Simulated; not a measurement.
Timings for C3H10Si: PBE, PBE0 and more

C3H10Si has 14 atoms, and is taken here as neutral and with spin multiplicity 3, which need not be its ground state. A run at the PBE0-D4/def2-TZVP level (190 basis functions) finished in 6.0 s, on 4 threads of an AMD EPYC 7B13 (Zen 3). Every run below took under ten seconds.

Neighbour distances: Si–C 1.89 to 1.90 Å, C–C 1.53 Å, Si–H 1.51 Å, C–H 1.11 Å. Single points, run with an electronic-structure code. Settings: def2-TZVP (190 functions); unrestricted; no search from other starts. Hardware for each run: 4 threads of an AMD EPYC 7B13 (Zen 3).

Method     Energy (hartree)  Wall time  Notes
PBE-D4     −409.30906        3.0 s      started from an earlier run
r²SCAN-D4  −409.51877        9.5 s      started from an earlier run
PBE0-D4    −409.34928        6.0 s

No ratio to PBE-D4 is drawn for r²SCAN-D4 or PBE0-D4, because of different settings or a start from an earlier run.

The PBE0-D4 run was launched with:
    dft run in.yaml --threads 4 --pin off --events-out ev --progress --plain --max-ram 3916MiB

Each time is the wall time of a single run on a shared host, where other jobs can slow it. The times of the program are those of a development build of December 2026. Results belong to these settings; their convergence is not shown here.
